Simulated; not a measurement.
# Timings for Si2H3O2F3: PBE, CCSD(T) and more

Si2H3O2F3 (SMILES O[SiH](O)[Si](F)(F)F) has 10 atoms, and is taken here as neutral and with spin multiplicity 1. A run at the CCSD(T)/def2-TZVPP level (281 basis functions) needed 16 s, on one NVIDIA H100 GPU and 2 threads of an AMD EPYC 7R13 (Zen 3). Every run below took under a minute.

Neighbour distances include: Si–Si 2.34 Å, Si–F 1.58 to 1.59 Å, Si–O 1.63 to 1.64 Å, Si–H 1.49 Å. Single points, computed with an electronic-structure code. Hardware for each run: one NVIDIA H100 GPU and 2 threads of an AMD EPYC 7R13 (Zen 3).

| Method | Basis | Energy (hartree) | Correlation energy (hartree) | HOMO–LUMO gap (eV) | Dipole (D) | Wall time | Notes |
| --- | --- | --- | --- | --- | --- | --- | --- |
| PBE-D4 | def2-TZVPP (281 functions) | −1030.57133 | – | 5.84 | 3.91 | 5.5 s | also forces |
| r²SCAN-D4 | def2-TZVPP (281 functions) | −1031.06763 | – | 6.50 | 3.98 | 4.6 s | also forces |
| PBE0-D4 | def2-TZVPP (281 functions) | −1030.62493 | – | 8.10 | – | 3.9 s |  |
| ωB97M-V | def2-TZVPP (281 functions) | −1031.16189 | – | 11.95 | 4.08 | 12 s | also forces |
| ωB97X-V | def2-TZVPP (281 functions) | −1031.06256 | – | 12.51 | – | 9.5 s |  |
| B2PLYP | def2-TZVPP (281 functions) | −1030.82607 | – | – | – | 7.0 s | 15 frozen orbitals |
| MP2 | def2-QZVPP (515 functions) | −1029.83510 | −1.58258 | – | – | 8.1 s | 15 frozen orbitals |
| CCSD(T) | def2-TZVPP (281 functions) | −1029.72532 | −1.51400 | – | – | 16 s | 15 frozen orbitals |

No ratio to PBE-D4/def2-TZVPP is drawn for the higher levels, because of different settings or a GPU on a shared host.

The CCSD(T)/def2-TZVPP run was launched with `dft run in.yaml --threads 2 --pin off --events-out ev --progress --plain --max-ram 32768MiB --backend cuda --devices 0, --max-vram 18GiB`.

Times are wall-clock times, each measured once on a shared host, where other jobs can slow it. Other jobs may have used the GPU too. The program was a development build of December 2026, and later builds may differ in speed. Unless noted, its times include a search for a lower state from other starts. The results hold for the settings shown, and need not be converged.
